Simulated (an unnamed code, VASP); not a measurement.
K3Na13Cl16: results and run times by method

The system is a periodic cell of composition K3Na13Cl16. A run at the HSE06 level (64 atoms, 1×1×1 k mesh) needed 15 s in the unnamed code, on one NVIDIA GB200 GPU and 8 threads of an Arm Neoverse V2.

Cell: 64 atoms, space group P1, edges of 11.476 Å, angles of 90°, 23.61 Å³ per atom. Single point with forces, populations and analysis of states, run with the unnamed code. Settings: plane waves to 420 eV with PAW; a 1×1×1 k mesh; no spin polarisation. HSE06 took 15 s on one NVIDIA GB200 GPU and 8 threads of an Arm Neoverse V2. Result: gap 6.46 eV, largest force 0.045 eV/Å.

The cell is the same as above. Single point with forces and stress, computed with VASP 6.6.1. Settings: plane waves to 500 eV with PAW (Cl, K_sv, Na_pv); a 1×1×1 shifted k mesh; no spin polarisation; symmetry off. PBEsol result: gap 5.44 eV, pressure 0.0 GPa, largest force 0.010 eV/Å.

The HSE06 run was launched with:
    dft run in.yaml --threads 8 --pin off --max-ram 118750MiB --runs-dir r --events-out ev --progress --plain --backend cuda --devices 0, --max-vram 170GiB

Times are wall-clock times, each measured once on a shared host, where other jobs can slow it. Other jobs may have used the GPU too. The unnamed code was a development build of December 2026, and later builds may differ in speed. Gaps are read on the k mesh, which can miss the band edges. The results hold for the settings shown, and need not be converged.
